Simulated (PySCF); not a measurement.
# How long does B2PLYP take for CH8AlAs?

CH8AlAs (SMILES C[AsH2+][AlH3-]) has 11 atoms, and is taken here as neutral and with spin multiplicity 1. A run at the B2PLYP/pcseg-1 level (99 basis functions) needed 57 s in PySCF, on 1 thread of an Intel Xeon at 2.5 GHz (Skylake/Cascade Lake).

Neighbour distances include: Al–As 2.61 Å, C–As 1.95 Å, As–H 1.50 Å, Al–H 1.56 to 1.57 Å. Single points, computed with PySCF 2.14.0. Each one ran with 1 thread of an Intel Xeon at 2.5 GHz (Skylake/Cascade Lake).
- PBE (3-21G, 60 functions; also forces): 32 s; energy −2508.28225 hartree, HOMO–LUMO gap 5.38 eV, dipole 3.90 D
- r²SCAN (def2-TZVP, 164 functions; also forces): 4.5 min; energy −2521.14407 hartree, HOMO–LUMO gap 5.67 eV, dipole 3.69 D
- HF (def2-TZVP, 164 functions; also forces): 2.2 min; energy −2518.63221 hartree, HOMO–LUMO gap 13.25 eV, dipole 3.78 D
- B3LYP (6-31G*, 85 functions; Cartesian functions; also forces): 78 s; energy −2520.95311 hartree, HOMO–LUMO gap 6.96 eV, dipole 3.77 D
- PBE0 (def2-SVP, 104 functions; also forces): 92 s; energy −2520.35874 hartree, HOMO–LUMO gap 7.24 eV, dipole 3.81 D
- B2PLYP (pcseg-1, 99 functions; 15 frozen orbitals): 57 s; energy −2520.28674 hartree

No ratio to PBE/3-21G is drawn for the higher levels, since the runs differ in settings.

The B2PLYP/pcseg-1 run was launched with `OMP_NUM_THREADS=1 python calc.py`.

Each time is the wall time of a single run on a host shared with other jobs, which makes it rough. The results hold for the settings shown, and need not be converged.
